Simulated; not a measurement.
# What PBE and HSE06 cost for Ga2AlN3

The system is a crystal of composition Ga2AlN3. A run at the HSE06 level (6 atoms, 6×6×6 k mesh) finished in 4.6 min, on 4 threads of an Arm Neoverse N1. Every run below took under five minutes.

Cell: 6 atoms, space group I-4m2, edges of 7.033 Å, angles of 154.1°, 154.1° and 37°, 11.05 Å³ per atom. Single points with forces, stress and bands on a path, run with an electronic-structure code. Settings: no spin polarisation. Each one ran with 4 threads of an Arm Neoverse N1.

| Method | Basis | k mesh | Gap (eV) | Pressure (GPa) | Largest force (eV/Å) | Wall time | Notes |
| --- | --- | --- | --- | --- | --- | --- | --- |
| PBE | PAW, 420 eV | 12×12×12 | 2.45 | 5.7 | 0.087 | 18 s |  |
| r²SCAN | PAW, 500 eV | 12×12×12 | 2.93 | 0.0 | 0.001 | 35 s |  |
| HSE06 | PAW, 420 eV | 6×6×6 | 3.74 | −0.2 | 0.025 | 4.6 min |  |
| PBE0 | PAW, 420 eV | 6×6×6 | 4.44 | −0.4 | 0.028 | 4.5 min | also fields on a grid |

No ratio to PBE is drawn for r²SCAN, HSE06 or PBE0, since the runs differ in settings.

Starting cell: 6 atoms, space group I-4m2, edges of 7.102 Å, angles of 154.1°, 154.1° and 37°, 11.38 Å³ per atom. Relaxation of cell and atoms, computed with an electronic-structure code. Settings: plane waves to 500 eV with PAW; a 10×10×10 k mesh; no spin polarisation. r²SCAN took 79 s on 4 threads of an Arm Neoverse N1. Result: relaxed volume 11.05 Å³/atom, gap 2.93 eV.

The HSE06 run was launched with `dft run input.yaml --threads 4 --pin off --max-ram 6451MiB --backend cpu --events-out ev --progress --plain --runs-dir out`.

Times are wall-clock times, each measured once on a shared host, where other jobs can slow it. The times of the program are those of a development build of December 2026. Gaps are read on the k mesh, which can miss the band edges. The results hold for the settings shown, and need not be converged.
